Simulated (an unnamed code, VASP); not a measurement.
# ZnTeS4: results and run times by method

The system is a crystal of composition ZnTeS4. A relaxation of cell and atoms at the r²SCAN+rVV10 level (6 atoms, 6×6×6 k mesh) took 6.6 min in the unnamed code, on 2 threads of an AMD EPYC 7R13 (Zen 3).

Starting cell: 6 atoms, space group I222, edges of 6.170 Å, angles of 120.3°, 108.8° and 100°, 29.17 Å³ per atom. Relaxation of cell and atoms, computed with the unnamed code. Further output: fields on a grid. Settings: plane waves to 500 eV with PAW; a 6×6×6 k mesh; no spin polarisation. r²SCAN+rVV10 took 6.6 min on 2 threads of an AMD EPYC 7R13 (Zen 3). Result: relaxed volume 27.11 Å³/atom, gap 1.56 eV.

The cell is the same as at the start above. Single point with forces and stress, computed with VASP 6.6.1. Settings: plane waves to 500 eV with PAW (S, Te, Zn); a 6×6×6 k mesh; no spin polarisation. PBEsol result: gap 1.12 eV, pressure 0.0 GPa, largest force 0.016 eV/Å.

A busy host probably lengthened the run of PBEsol.

The r²SCAN+rVV10 run was launched with `dft run input.yaml --threads 2 --pin off --max-ram 29491MiB --backend cpu --events-out ev --progress --plain --runs-dir out`.

Each time is the wall time of a single run on a shared host, where other jobs can slow it. The times of the unnamed code are those of a development build of December 2026. Gaps are read on the k mesh, which can miss the band edges. Results belong to these settings; their convergence is not shown here.
